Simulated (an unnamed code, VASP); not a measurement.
# The cost of calculations on CoCu3C6N6

The system is a crystal of composition CoCu3C6N6. A relaxation at fixed volume at the r²SCAN level (16 atoms, 4×4×4 k mesh) finished in 60 s in the unnamed code, on 8 threads of an Intel Xeon Platinum 8488C (Sapphire Rapids).

Starting cell: 16 atoms, space group P-31m, edges of 7.079, 7.079 and 6.554 Å, angles of 90°, 90° and 120°, 17.78 Å³ per atom. Relaxation at fixed volume, computed with the unnamed code. Further output: populations. Settings: plane waves to 500 eV with PAW; a 4×4×4 k mesh; spin-polarised. r²SCAN took 60 s on 8 threads of an Intel Xeon Platinum 8488C (Sapphire Rapids). Result: gap 2.92 eV.

The cell is the same as at the start above. Single point with forces, stress and populations, computed with VASP 6.6.1. Settings: plane waves to 600 eV with PAW (C, Co, Cu, N); a 4×4×4 k mesh; spin-polarised; PBE. Result: gap 2.64 eV, pressure 0.4 GPa, largest force 0.386 eV/Å.

The r²SCAN run was launched with `dft run input.yaml --threads 8 --pin off --max-ram 22528MiB --backend cpu --events-out ev --progress --plain --runs-dir out`.

Each time is the wall time of a single run on a shared host, where other jobs can slow it. The unnamed code was a development build of December 2026, and later builds may differ in speed. With spin, its times can include a search for a lower state. Gaps are read on the k mesh, which can miss the band edges. Some runs may not have reached the lowest state. Results belong to these settings; their convergence is not shown here.
